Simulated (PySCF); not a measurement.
# C7H10S: results and run times by method

C7H10S (SMILES C=CC(=C)C=CSC) has 18 atoms, and is taken here as neutral and with spin multiplicity 1. A TDDFT calculation at the PBE0/def2-SVPD level (247 basis functions) finished in 52 s in PySCF, on 1 thread of an Arm Neoverse V2.

Neighbour distances: C–S 1.74 to 1.82 Å, C–C 1.32 to 1.47 Å, C–H 1.08 to 1.09 Å. TDDFT calculations with polarisability, run with PySCF 2.14.0 (with in-house routines). Settings: def2-SVPD (247 functions); density fitting. Each one ran with 1 thread of an Arm Neoverse V2.
- LDA (1 singlet and 2 triplets): 48 s; lowest singlet excitation 3.58 eV, HOMO–LUMO gap 3.07 eV
- PBE0 (6 singlets and 2 triplets): 52 s; lowest singlet excitation 4.43 eV, HOMO–LUMO gap 4.93 eV

No cost ratio is given, since the runs differ in settings.

Each time is the wall time of a single run on a host shared with other jobs, which makes it rough. The results hold for the settings shown, and need not be converged.
